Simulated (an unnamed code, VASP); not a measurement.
# K2HgS2: results and run times by method

The system is a crystal of composition K2HgS2. A run at the r²SCAN level (5 atoms, 7×7×4 k mesh) finished in 15 min in VASP, with 1 MPI rank on an AMD EPYC (Zen 5).

Starting cell: 5 atoms, space group I4/mmm, edges of 8.250 Å, angles of 149°, 149° and 44.4°, 29.65 Å³ per atom. Relaxation of cell and atoms, run with the unnamed code. Settings: plane waves to 420 eV with PAW; a 6×6×6 k mesh; no spin polarisation. PBE result: relaxed volume 32.74 Å³/atom, gap 1.01 eV.

Another cell: 5 atoms, space group I4/mmm, edges of 4.151, 4.151 and 7.960 Å, angles of 74.9°, 74.9° and 90°, 25.50 Å³ per atom. Single point with forces, stress and fields on a grid, run with VASP 6.6.1. Settings: plane waves to 550 eV with PAW (Hg, K_sv, S); a 7×7×4 k mesh; no spin polarisation; symmetry off. r²SCAN took 15 min with 1 MPI rank on an AMD EPYC (Zen 5). Result: gap 2.36 eV, pressure 18.0 GPa, largest force 5.191 eV/Å.

The forces show that the atoms are well away from equilibrium. The time of r²SCAN includes a first step with PBE, which took 4.0 min.

Each step of the r²SCAN run was launched with `mpirun -np 1 vasp_std > vasp.out`.

Times are wall-clock times, each measured once on a host shared with other jobs, which makes it rough. The unnamed code was a development build of December 2026. Gaps are read on the k mesh, which can miss the band edges. The results hold for the settings shown, and need not be converged.
